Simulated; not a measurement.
C9H5F3O3W at 4 levels of theory: results, times and hardware

C9H5F3O3W has 21 atoms, and is taken here as neutral and with spin multiplicity 3, which need not be its ground state. A run at the MP2/def2-SVP level (267 basis functions) needed 36 s, on 4 threads of an Arm Neoverse V1, building on an earlier run. Every run below took under a minute.

Neighbour distances include: W–C 2.03 to 2.55 Å, C–F 1.37 to 1.38 Å, C–O 1.16 to 1.17 Å, C–C 1.43 to 1.44 Å. Single points, run with an electronic-structure code. Settings: def2-SVP (267 functions); unrestricted; no search from other starts; core potential; started from an earlier run. Each run used 4 threads of an Arm Neoverse V1.

Method     Energy (hartree)  Correlation energy (hartree)  Wall time  Notes
PBE-D4     −936.77611        –                             15 s
r²SCAN-D4  −937.23751        –                             32 s
PBE0-D4    −936.70083        –                             16 s
MP2        −934.92878        −2.65136                      36 s       15 frozen orbitals

No ratio to PBE-D4 is drawn for r²SCAN-D4, PBE0-D4 or MP2, because of a start from an earlier run.

The MP2 run was launched with:
    dft run in.yaml --threads 4 --pin off --events-out ev --progress --plain --max-ram 6963MiB

Times are wall-clock times, each measured once on a host shared with other jobs, which makes it rough. The program was a development build of December 2026, and later builds may differ in speed. The results hold for the settings shown, and need not be converged.
